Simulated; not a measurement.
What HF and r²SCAN cost for SnGeH2F2

SnGeH2F2 has 6 atoms, and is taken here as neutral and with spin multiplicity 1. A run at the r²SCAN-D4/def2-SVP level (96 basis functions) took 1.4 s, on 1 thread of an AMD EPYC 9R45 (Zen 5). Every run below took under ten seconds.

Neighbour distances: Ge–F 1.80 to 1.90 Å, Sn–H 1.81 to 1.90 Å. No bond of normal length joins GeF2 and SnH2, which come within 2.51 Å. Single points, run with an electronic-structure code. Each run used 1 thread of an AMD EPYC 9R45 (Zen 5).

Method     Basis                    Energy (hartree)  HOMO–LUMO gap (eV)  Wall time  Notes
r²SCAN-D4  def2-SVP (96 functions)  −2491.80645       3.08                1.4 s      no search from other starts; core potential
HF         STO-3G (57 functions)    −8212.19626       –                   0.54 s

No cost ratio is given, since the runs differ in settings.

The r²SCAN-D4/def2-SVP run was launched with:
    dft run input.yaml --threads 1 --pin off --max-ram 2610MiB --events-out events.jsonl --progress --plain --runs-dir runs

Each time is the wall time of a single run on a shared host, where other jobs can slow it. The times of the program are those of a development build of December 2026. Unless noted, its times include a search for a lower state from other starts. The results hold for the settings shown, and need not be converged.
